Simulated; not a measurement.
# What HF and r²SCAN cost for C5H3

C5H3 (SMILES [C-]#CC1=CC1) has 8 atoms, and is taken here with a charge of −1 and with spin multiplicity 1. A run at the r²SCAN-D4/def2-SVPD level (124 basis functions) needed 1.8 s, on 2 threads of an Arm Neoverse V2. Every run below took under ten seconds.

Neighbour distances: C–C 1.25 to 1.52 Å, C–H 1.07 to 1.10 Å. Single points, computed with an electronic-structure code. Hardware for each run: 2 threads of an Arm Neoverse V2.
- r²SCAN-D4 (def2-SVPD, 124 functions; no search from other starts): 1.8 s; energy −191.92006 hartree
- HF (STO-3G, 28 functions): 0.08 s; energy −188.38214 hartree

No cost ratio is given, since the runs differ in settings.

The r²SCAN-D4/def2-SVPD run was launched with `dft run input.yaml --threads 2 --pin off --max-ram 4350MiB --events-out events.jsonl --progress --plain --runs-dir runs`.

Each time is the wall time of a single run on a shared host, where other jobs can slow it. The program was a development build of December 2026, and later builds may differ in speed. Unless noted, its times include a search for a lower state from other starts. Results belong to these settings; their convergence is not shown here.
